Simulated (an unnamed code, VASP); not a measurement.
MnHO2 at 2 levels of theory: results, times and hardware

The system is a crystal of composition MnHO2. A relaxation of cell and atoms at the r²SCAN-D3(BJ) level (8 atoms, 8×6×6 k mesh) took 3.9 min in the unnamed code, on 4 threads of an Arm Neoverse V2, building on an earlier run.

Starting cell: 8 atoms, space group Cm, edges of 3.172, 4.729 and 5.161 Å, angles of 81°, 83.8° and 75.2°, 9.22 Å³ per atom. Relaxation of cell and atoms, run with the unnamed code. Further output: populations. Settings: plane waves to 500 eV with PAW; an 8×6×6 k mesh; spin-polarised; started from an earlier run. r²SCAN-D3(BJ) took 3.9 min on 4 threads of an Arm Neoverse V2. Result: relaxed volume 9.15 Å³/atom, gap 1.28 eV.

Starting cell: 4 atoms, space group Cm, edges of 3.177, 3.177 and 4.752 Å, angles of 105.6°, 105.6° and 54.1°, 9.26 Å³ per atom. Relaxation of the atoms, computed with VASP 6.6.1. Further output: populations. Settings: plane waves to 520 eV with PAW (H, Mn_pv, O); a 3×3×2 k mesh; spin-polarised; PBE, with 1 MPI rank on an Intel Xeon Platinum 8488C (Sapphire Rapids). Result: gap 0.29 eV, net moment 4.00 μB.

The r²SCAN-D3(BJ) run was launched with:
    dft run input.yaml --threads 4 --pin off --max-ram 10240MiB --backend cpu --events-out ev --progress --plain --runs-dir out

Times are wall-clock times, each measured once on a host shared with other jobs, which makes it rough. The unnamed code was a development build of December 2026, and later builds may differ in speed. With spin, its times can include a search for a lower state. Gaps are read on the k mesh, which can miss the band edges. The 3×3×2 mesh is coarse, and a denser one would cost more. The results hold for the settings shown, and need not be converged.
